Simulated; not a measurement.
# What r²SCAN and CCSD(T) cost for CH2LiS2

CH2LiS2 (SMILES [Li-]1[S][CH][SH+]1) has 6 atoms, and is taken here as neutral and with spin multiplicity 2. A run at the CCSD(T)/def2-SVP level (69 basis functions) needed 7.5 s, on 1 thread of an Arm Neoverse V1.

Neighbour distances: C–S 1.72 to 1.79 Å, Li–S 2.23 to 2.40 Å, S–H 1.38 Å, C–H 1.09 Å. Single points, run with an electronic-structure code. Settings: unrestricted. Each run used 1 thread of an Arm Neoverse V1.
- PBE0 (def2-TZVPD, 164 functions; also forces): 12 s; energy −842.91591 hartree, dipole 4.88 D
- MP2 (def2-TZVPP, 162 functions; 11 frozen orbitals): 5.7 s; energy −842.13089 hartree, correlation energy −0.54068 hartree
- CCSD(T) (def2-SVP, 69 functions; 11 frozen orbitals): 7.5 s; energy −841.70444 hartree, correlation energy −0.44194 hartree

No ratio to PBE0/def2-TZVPD is drawn for MP2/def2-TZVPP or CCSD(T)/def2-SVP, since the runs differ in settings.

Another geometry was used too. Neighbour distances: C–S 1.70 to 1.77 Å, Li–S 2.24 to 2.47 Å, S–H 1.34 Å, C–H 1.08 Å. Single point, run with an electronic-structure code. Settings: def2-SVP (69 functions); unrestricted; no search from other starts. r²SCAN-D4 took 4.5 s on 1 thread of an Arm Neoverse V1. Result: energy −842.85031 hartree.

The CCSD(T)/def2-SVP run was launched with `dft run input.yaml --threads 1 --pin off --max-ram 2610MiB --events-out events.jsonl --progress --plain --runs-dir runs`.

Times are wall-clock times, each measured once on a shared host, where other jobs can slow it. The program was a development build of December 2026, and later builds may differ in speed. Unless noted, its times include a search for a lower state from other starts. The results hold for the settings shown, and need not be converged.
